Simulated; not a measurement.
# What HF and r²SCAN cost for CH6AlMgSi

CH6AlMgSi (SMILES [CH3][Al]1[MgH][SiH]1.[H]) has 10 atoms, and is taken here as neutral and with spin multiplicity 2. A run at the r²SCAN-D4/def2-SVP level (98 basis functions) finished in 11 s, on 2 threads of an Intel Xeon at 2.5 GHz (Skylake/Cascade Lake). Every run below took under a minute.

Neighbour distances include: Al–Si 2.43 Å, Mg–Si 2.93 Å, Mg–Al 2.57 Å, Al–C 2.01 Å. No bond of normal length joins CH5AlMgSi and H, which come within 1.99 Å. Single points, run with an electronic-structure code. Settings: unrestricted. Hardware for each run: 2 threads of an Intel Xeon at 2.5 GHz (Skylake/Cascade Lake).

| Method | Basis | Energy (hartree) | Wall time | Notes |
| --- | --- | --- | --- | --- |
| r²SCAN-D4 | def2-SVP (98 functions) | −773.21445 | 11 s | no search from other starts |
| HF | STO-3G (38 functions) | −762.37044 | 3.9 s |  |

No cost ratio is given, since the runs differ in settings.

The r²SCAN-D4/def2-SVP run was launched with `dft run input.yaml --threads 2 --pin off --max-ram 4350MiB --events-out events.jsonl --progress --plain --runs-dir runs`.

Each time is the wall time of a single run on a host shared with other jobs, which makes it rough. The program was a development build of December 2026, and later builds may differ in speed. Unless noted, its times include a search for a lower state from other starts. Results belong to these settings; their convergence is not shown here.
